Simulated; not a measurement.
Cu4O3 at 2 levels of theory: results, times and hardware

The system is a crystal of composition Cu4O3. A relaxation of cell and atoms at the r²SCAN level (14 atoms, 4×4×2 k mesh) took 6.7 min, on 1 thread of an Arm Neoverse V2.

Starting cell: 14 atoms, space group P4/nmm, edges of 4.048, 4.048 and 9.386 Å, angles of 90°, 10.99 Å³ per atom. Relaxations of cell and atoms, run with an electronic-structure code. Further output: populations. Settings: spin-polarised.

Method  Basis        k mesh   Relaxed volume (Å³/atom)  Gap (eV)  Net moment (μB)  Wall time  Hardware                                       Notes
PBE     PAW, 420 eV  10×10×4  11.18                     none      0.00             14 min     1 thread, Intel Xeon 6975P-C (Granite Rapids)  also fields on a grid
r²SCAN  PAW, 500 eV  4×4×2    10.57                     none      1.37             6.7 min    1 thread, Arm Neoverse V2

No cost ratio is given, since the runs differ in hardware and settings.

The r²SCAN run was launched with:
    dft run input.yaml --threads 1 --pin off --max-ram 3072MiB --backend cpu --events-out ev --progress --plain --runs-dir out

Each time is the wall time of a single run on a host shared with other jobs, which makes it rough. The times of the program are those of a development build of December 2026. With spin, its times can include a search for a lower state. Some runs may not have reached the lowest state. The results hold for the settings shown, and need not be converged.
